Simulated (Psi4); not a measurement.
# What BLYP and TPSS cost for C2H3BF

C2H3BF (SMILES [CH]=CBF) has 7 atoms, and is taken here as neutral and with spin multiplicity 4, which need not be its ground state. A run at the TPSS/aug-cc-pVDZ level (119 basis functions) took 2.8 min in Psi4, on 1 thread of an Intel Xeon Platinum 8375C (Ice Lake). Every run below took under five minutes.

Neighbour distances include: B–F 1.32 Å, C–C 1.30 Å, B–C 1.56 Å, C–H 1.07 to 1.09 Å. Single points with forces, computed with Psi4 1.11. Settings: aug-cc-pVDZ (119 functions); unrestricted. Each run used 1 thread of an Intel Xeon Platinum 8375C (Ice Lake).
- BLYP: 66 s; energy −202.47222 hartree, dipole 1.52 D
- revPBE: 72 s; energy −202.47162 hartree, dipole 1.53 D
- TPSS: 2.8 min; energy −202.57106 hartree, dipole 1.56 D

No ratio to BLYP is drawn for TPSS, since the runs differ in settings.

The TPSS run was launched with `python run.py`.

Times are wall-clock times, each measured once on a shared host, where other jobs can slow it. The results hold for the settings shown, and need not be converged.
